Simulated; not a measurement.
# AlSiH2O: results and run times by method

AlSiH2O has 5 atoms, and is taken here as neutral and with spin multiplicity 2. A run at the CCSD(T)/def2-TZVPP level (143 basis functions) finished in 36 s, on 2 threads of an Arm Neoverse V2.

Neighbour distances: Al–Si 2.52 Å, Si–O 1.66 Å, Si–H 1.50 Å, O–H 0.96 Å. Single points, computed with an electronic-structure code. Settings: def2-TZVPP (143 functions); unrestricted. Hardware for each run: 2 threads of an Arm Neoverse V2.

| Method | Energy (hartree) | Correlation energy (hartree) | Wall time | Notes |
| --- | --- | --- | --- | --- |
| PBE-D4 | −608.00959 | – | 3.6 s |  |
| r²SCAN-D4 | −608.27292 | – | 14 s |  |
| B3LYP-D4 | −608.41819 | – | 3.8 s |  |
| PBE0-D4 | −608.05313 | – | 6.0 s |  |
| ωB97M-V | −608.30493 | – | 11 s |  |
| CCSD(T) | −607.35054 | −0.44371 | 36 s | 11 frozen orbitals |

No ratio to PBE-D4 is drawn for the higher levels, because of different settings or searches for a lower state. ⟨S²⟩ of the unrestricted determinant reaches 0.98, against 0.75 for a pure spin state. The T1 diagnostic reaches 0.053, so coupled cluster is less dependable here than usual.

The CCSD(T) run was launched with `dft run in.yaml --threads 2 --pin off --events-out ev --progress --plain --max-ram 4352MiB`.

Times are wall-clock times, each measured once on a shared host, where other jobs can slow it. The program was a development build of December 2026, and later builds may differ in speed. Unless noted, its times include a search for a lower state from other starts. Results belong to these settings; their convergence is not shown here.
